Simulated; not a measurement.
# WF3: results and run times by method

The system is a crystal of composition WF3. A run at the r²SCAN level (4 atoms, 16×16×16 k mesh) finished in 40 s, on 1 thread of an Intel Xeon 6975P-C (Granite Rapids).

Cell: 4 atoms, space group Immm, edges of 6.450 Å, angles of 156.1°, 143.1° and 44.5°, 16.31 Å³ per atom. Single points with forces and stress, run with an electronic-structure code. Settings: a 16×16×16 k mesh; no spin polarisation. Each run used 1 thread of an Intel Xeon 6975P-C (Granite Rapids).

| Method | Basis | Gap (eV) | Pressure (GPa) | Largest force (eV/Å) | Wall time | Notes |
| --- | --- | --- | --- | --- | --- | --- |
| PBE | PAW, 420 eV | none | 0.0 | 0.000 | 97 s | also bands on a path, DOS, Bader charges, populations and fields on a grid |
| r²SCAN | PAW, 500 eV | none | −3.6 | 0.499 | 40 s |  |

No ratio is drawn from the two times, since the runs differ in settings.

The r²SCAN run was launched with `dft run input.yaml --threads 1 --pin off --max-ram 2560MiB --backend cpu --events-out ev --progress --plain --runs-dir out`.

Each time is the wall time of a single run on a host shared with other jobs, which makes it rough. The times of the program are those of a development build of December 2026. The results hold for the settings shown, and need not be converged.
